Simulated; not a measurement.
CH6BFO: results and run times by method

CH6BFO has 10 atoms, and is taken here as neutral and with spin multiplicity 1. A run at the CCSD(T)/def2-TZVPP level (208 basis functions) needed 42 s, on 4 threads of an AMD EPYC 7R43 (Zen 3).

Neighbour distances include: C–O 1.42 Å, B–O 1.35 Å, F–H 0.94 Å, C–H 1.09 Å. No bond of normal length joins CH5BO and HF, which come within 1.68 Å. The geometry need not be a minimum. Single points, computed with an electronic-structure code. Each run used 4 threads of an AMD EPYC 7R43 (Zen 3).

Method     Basis                       Energy (hartree)  Correlation energy (hartree)  HOMO–LUMO gap (eV)  Wall time  Notes
LDA        def2-TZVPP (208 functions)  −239.89040        –                             –                   0.70 s
PBE-D4     def2-TZVPP (208 functions)  −241.48401        –                             –                   1.1 s
B97M-V     def2-TZVPP (208 functions)  −241.70894        –                             –                   3.8 s
r²SCAN-D4  def2-TZVPP (208 functions)  −241.63715        –                             –                   2.1 s
HF         STO-3G (26 functions)       −237.14450        –                             –                   0.15 s
B3LYP-D4   def2-TZVPP (208 functions)  −241.78710        –                             –                   1.4 s
PBE0-D4    def2-TZVPP (208 functions)  −241.49961        –                             8.46                1.5 s
ωB97M-V    def2-TZVPP (208 functions)  −241.66734        –                             –                   3.8 s
PBE-QIDH   def2-TZVPP (208 functions)  −241.46852        –                             –                   2.7 s      4 frozen orbitals
MP2        def2-QZVPP (408 functions)  −241.34893        −0.85605                      –                   11 s       4 frozen orbitals
RPA@PBE    def2-TZVPP (208 functions)  −241.71652        −1.27932                      –                   2.7 s      4 frozen orbitals
CCSD(T)    def2-TZVPP (208 functions)  −241.33079        −0.84979                      –                   42 s       4 frozen orbitals

With matching settings and hardware, PBE-QIDH/def2-TZVPP took about 2.3 times as long as PBE-D4/def2-TZVPP, RPA@PBE/def2-TZVPP about 2.4 times and CCSD(T)/def2-TZVPP about 36 times. No ratio to PBE-D4/def2-TZVPP is drawn for MP2/def2-QZVPP, since the runs differ in settings.

The CCSD(T)/def2-TZVPP run was launched with:
    dft run in.yaml --threads 4 --pin off --events-out ev --progress --plain --max-ram 9574MiB

Times are wall-clock times, each measured once on a host shared with other jobs, which makes it rough. The times of the program are those of a development build of December 2026. Unless noted, its times include a search for a lower state from other starts. Results belong to these settings; their convergence is not shown here.
